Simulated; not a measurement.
InSi2H5S: results and run times by method

InSi2H5S has 9 atoms, and is taken here as neutral and with spin multiplicity 1. A run at the r²SCAN-D4/def2-SVP level (105 basis functions) took 2.2 s, on 2 threads of an Arm Neoverse V2. Every run below took under ten seconds.

Neighbour distances: In–S 2.70 Å, In–Si 2.79 Å, Si–S 2.12 to 2.36 Å, Si–H 1.45 to 1.49 Å. Single points, computed with an electronic-structure code. Each run used 2 threads of an Arm Neoverse V2.

Method     Basis                     Energy (hartree)  Wall time  Notes
r²SCAN-D4  def2-SVP (105 functions)  −1170.03972       2.2 s      no search from other starts; core potential
HF         STO-3G (59 functions)     −6650.16239       0.62 s

No ratio is drawn from the two times, since the runs differ in settings.

The r²SCAN-D4/def2-SVP run was launched with:
    dft run input.yaml --threads 2 --pin off --max-ram 4350MiB --events-out events.jsonl --progress --plain --runs-dir runs

Times are wall-clock times, each measured once on a shared host, where other jobs can slow it. The times of the program are those of a development build of December 2026. Unless noted, its times include a search for a lower state from other starts. The results hold for the settings shown, and need not be converged.
